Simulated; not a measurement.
Timings for TiCuSn: PBE and r²SCAN

The system is a crystal of composition TiCuSn. A run at the r²SCAN level (6 atoms, 9×9×6 k mesh) needed 1.9 min, on 2 threads of an Arm Neoverse N1.

Cell: 6 atoms, space group P6_3mc, edges of 4.389, 4.389 and 6.006 Å, angles of 90°, 90° and 120°, 16.70 Å³ per atom. Single points with forces and stress, computed with an electronic-structure code. Settings: no spin polarisation.

Method  Basis        k mesh  Gap (eV)  Pressure (GPa)  Largest force (eV/Å)  Wall time  Hardware                    Notes
PBE     PAW, 420 eV  7×7×5   none      2.7             0.008                 8.5 s      2 threads, Arm Neoverse V1
r²SCAN  PAW, 500 eV  9×9×6   none      −0.2            0.040                 1.9 min    2 threads, Arm Neoverse N1  also Bader charges and fields on a grid

No ratio is drawn from the two times, since the runs differ in hardware and settings.

The r²SCAN run was launched with:
    dft run input.yaml --threads 2 --pin off --max-ram 4096MiB --backend cpu --events-out ev --progress --plain --runs-dir out

Each time is the wall time of a single run on a shared host, where other jobs can slow it. The times of the program are those of a development build of December 2026. The results hold for the settings shown, and need not be converged.
